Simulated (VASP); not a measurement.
# Timings for Li9Au3: PBEsol and r²SCAN

The system is a slab of composition Li9Au3. A run at the r²SCAN level (12 atoms, 4×4×1 k mesh) finished in 49 min in VASP, with 1 MPI rank on an Intel Xeon Platinum 8375C (Ice Lake).

Cell: 12 atoms, edges of 4.397, 4.397 and 24.873 Å, angles of 90°, 90° and 120°. Single point with forces and stress, computed with VASP 6.6.1. Settings: plane waves to 650 eV with PAW (Au, Li_sv); a 9×9×1 k mesh; no spin polarisation. PBEsol took 10 min with 1 MPI rank on an Intel Xeon (Emerald Rapids). Result: no gap, largest force 0.010 eV/Å.

Another structure of this composition: 12 atoms, edges of 4.456, 4.456 and 21.878 Å, angles of 90°. Single point with forces and stress, run with VASP 6.6.1. Settings: plane waves to 520 eV with PAW (Au, Li_sv); a 4×4×1 k mesh; no spin polarisation. r²SCAN took 49 min with 1 MPI rank on an Intel Xeon Platinum 8375C (Ice Lake). Result: no gap, largest force 0.746 eV/Å.

The forces show that the atoms are well away from equilibrium. The time of r²SCAN includes a first step with PBE, which took 5.0 min.

Each step of the r²SCAN run was launched with `mpirun -np 1 vasp_std > vasp.out`.

Each time is the wall time of a single run on a host shared with other jobs, which makes it rough. Results belong to these settings; their convergence is not shown here.
